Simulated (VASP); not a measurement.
K2Pd: results and run times by method

The system is a crystal of composition K2Pd. A relaxation of cell and atoms at the r²SCAN level (3 atoms, 5×5×7 k mesh) finished in 23 min in VASP, with 1 MPI rank on an Intel Xeon.

Starting cell: 3 atoms, space group P4/mmm, edges of 5.667, 5.667 and 3.665 Å, angles of 90°, 39.24 Å³ per atom. Relaxations of cell and atoms, run with VASP 6.6.1. Settings: no spin polarisation.

Method  Basis                   k mesh  Relaxed volume (Å³/atom)  Gap (eV)  Wall time  Hardware
LDA     PAW (K_sv, Pd), 600 eV  8×8×13  32.93                     none      20 min     1 MPI rank, Intel Xeon
PBEsol  PAW (K_sv, Pd), 600 eV  8×8×12  35.69                     none      19 min     1 MPI rank, AMD EPYC (Zen 5)
r²SCAN  PAW (K_sv, Pd), 550 eV  5×5×7   36.31                     none      23 min     1 MPI rank, Intel Xeon

No ratio to LDA is drawn for r²SCAN, since the runs differ in settings. The time of r²SCAN includes a first relaxation with PBE, which took 7.3 min.

Each step of the r²SCAN run was launched with:
    mpirun -np 1 vasp_std > vasp.out

Times are wall-clock times, each measured once on a host shared with other jobs, which makes it rough. Results belong to these settings; their convergence is not shown here.
